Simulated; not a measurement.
# The cost of calculations on C7H10

C7H10 (SMILES CC=C1C=CCC1) has 17 atoms, and is taken here as neutral and with spin multiplicity 1. A run at the CCSD(T)/def2-TZVPP level (357 basis functions) needed 17 s, on one NVIDIA H100 GPU and 2 threads of an AMD EPYC 7R13 (Zen 3). Every run below took under a minute.

Neighbour distances: C–C 1.34 to 1.54 Å, C–H 1.08 to 1.10 Å. Single points, run with an electronic-structure code. Each run used one NVIDIA H100 GPU and 2 threads of an AMD EPYC 7R13 (Zen 3).

| Method | Basis | Energy (hartree) | Correlation energy (hartree) | HOMO–LUMO gap (eV) | Dipole (D) | Wall time | Notes |
| --- | --- | --- | --- | --- | --- | --- | --- |
| LDA | def2-TZVPP (357 functions) | −270.27371 | – | 3.61 | – | 5.5 s |  |
| revPBE-D4 | def2-TZVPP (357 functions) | −272.79910 | – | 3.70 | – | 6.5 s |  |
| B97M-V | def2-TZVPP (357 functions) | −272.84720 | – | 4.07 | – | 6.0 s |  |
| r²SCAN-D4 | def2-TZVPP (357 functions) | −272.66662 | – | 3.98 | 0.36 | 5.5 s | also forces |
| HSE06-D4 | def2-TZVPP (357 functions) | −272.49188 | – | 4.81 | – | 4.8 s |  |
| PBE0-D4 | def2-TZVPP (357 functions) | −272.50927 | – | 5.57 | – | 6.0 s |  |
| ωB97X-V | def2-TZVPP (357 functions) | −272.75497 | – | 9.84 | – | 7.0 s |  |
| PBE-QIDH | def2-TZVPP (357 functions) | −272.45464 | – | – | – | 9.0 s | 7 frozen orbitals |
| MP2 | def2-QZVPP (699 functions) | −272.19801 | −1.22041 | – | – | 7.5 s | 7 frozen orbitals |
| RPA@PBE | def2-TZVPP (357 functions) | −272.78914 | −1.88871 | – | – | 3.9 s | 7 frozen orbitals |
| CCSD(T) | def2-TZVPP (357 functions) | −272.22333 | −1.25764 | – | – | 17 s | 7 frozen orbitals |

No ratio to LDA/def2-TZVPP is drawn for the higher levels, because of different settings or a GPU on a shared host.

The CCSD(T)/def2-TZVPP run was launched with `dft run in.yaml --threads 2 --pin off --events-out ev --progress --plain --max-ram 32768MiB --backend cuda --devices 0, --max-vram 18GiB`.

Times are wall-clock times, each measured once on a shared host, where other jobs can slow it. Other jobs may have used the GPU too. The program was a development build of December 2026, and later builds may differ in speed. Unless noted, its times include a search for a lower state from other starts. The results hold for the settings shown, and need not be converged.
